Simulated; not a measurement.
# Mo20S: results and run times by method

The system is a slab of composition Mo20S. A run at the r²SCAN level (21 atoms, 5×5×1 k mesh) needed 81 s, on 4 threads of an Intel Xeon 6975P-C (Granite Rapids).

Cell: 21 atoms, edges of 6.300, 6.300 and 22.800 Å, angles of 90°. Single points with forces, run with an electronic-structure code. Settings: a 5×5×1 k mesh; no spin polarisation. Each one ran with 4 threads of an Intel Xeon 6975P-C (Granite Rapids).

| Method | Basis | Gap (eV) | Largest force (eV/Å) | Wall time |
| --- | --- | --- | --- | --- |
| PBE | PAW, 420 eV | none | 1.721 | 40 s |
| PBEsol | PAW, 420 eV | none | 1.672 | 40 s |
| r²SCAN | PAW, 500 eV | none | 1.843 | 81 s |

No ratio to PBE is drawn for r²SCAN, since the runs differ in settings. The forces show that the atoms are well away from equilibrium.

The r²SCAN run was launched with `dft run input.yaml --threads 4 --pin off --max-ram 8192MiB --backend cpu --events-out ev --progress --plain --runs-dir out`.

Each time is the wall time of a single run on a shared host, where other jobs can slow it. The times of the program are those of a development build of December 2026. The results hold for the settings shown, and need not be converged.
